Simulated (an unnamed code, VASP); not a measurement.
# How long does r²SCAN take for Ca2Tl2?

The system is a slab of composition Ca2Tl2. A run at the r²SCAN level (4 atoms, 8×8×1 k mesh) took 17 min in VASP, with 1 MPI rank on an Intel Xeon Platinum 8488C (Sapphire Rapids).

Cell: 4 atoms, edges of 3.854, 3.854 and 22.782 Å, angles of 90°. Single point with forces and stress, run with VASP 6.6.1. Settings: plane waves to 520 eV with PAW (Ca_sv, Tl_d); an 8×8×1 k mesh; no spin polarisation. r²SCAN took 17 min with 1 MPI rank on an Intel Xeon Platinum 8488C (Sapphire Rapids). Result: no gap, largest force 0.055 eV/Å.

The time of r²SCAN includes a first step with PBE, which took 2.4 min.

Another structure of this composition: 4 atoms, edges of 3.847, 3.847 and 25.250 Å, angles of 90°. Single point with forces and fields on a grid, computed with the unnamed code. Settings: plane waves to 420 eV with PAW; a 7×7×1 k mesh; no spin polarisation; PBE. Result: no gap, largest force 0.332 eV/Å.

Each step of the r²SCAN run was launched with `mpirun -np 1 vasp_std > vasp.out`.

Times are wall-clock times, each measured once on a shared host, where other jobs can slow it. The unnamed code was a development build of December 2026. Results belong to these settings; their convergence is not shown here.
